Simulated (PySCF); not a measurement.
# Timings for C4H13AlFN: KT2 and PBE0

C4H13AlFN (SMILES C[N+](C)(C)[AlH2-][CH2]F) has 20 atoms, and is taken here as neutral and with spin multiplicity 1. An NMR calculation at the PBE0/pcSseg-1 level (191 basis functions) needed 39 s in PySCF, on 1 thread of an Arm Neoverse V2. Every run below took under a minute.

Neighbour distances include: Al–N 2.09 Å, Al–C 2.01 Å, C–F 1.40 Å, C–N 1.47 Å. NMR calculations, computed with PySCF 2.14.0 (with in-house routines). Settings: pcSseg-1 (191 functions); density fitting. Each run used 1 thread of an Arm Neoverse V2.

| Method | Mean C shielding (ppm) | Mean H shielding (ppm) | HOMO–LUMO gap (eV) | Wall time | Notes |
| --- | --- | --- | --- | --- | --- |
| KT2 | 127.0 | 28.21 | 4.83 | 51 s |  |
| PBE0 | 129.3 | 28.40 | 7.20 | 39 s | also field gradients and fields on a grid |

No ratio is drawn from the two times, since the runs differ in settings.

Each time is the wall time of a single run on a host shared with other jobs, which makes it rough. The results hold for the settings shown, and need not be converged.
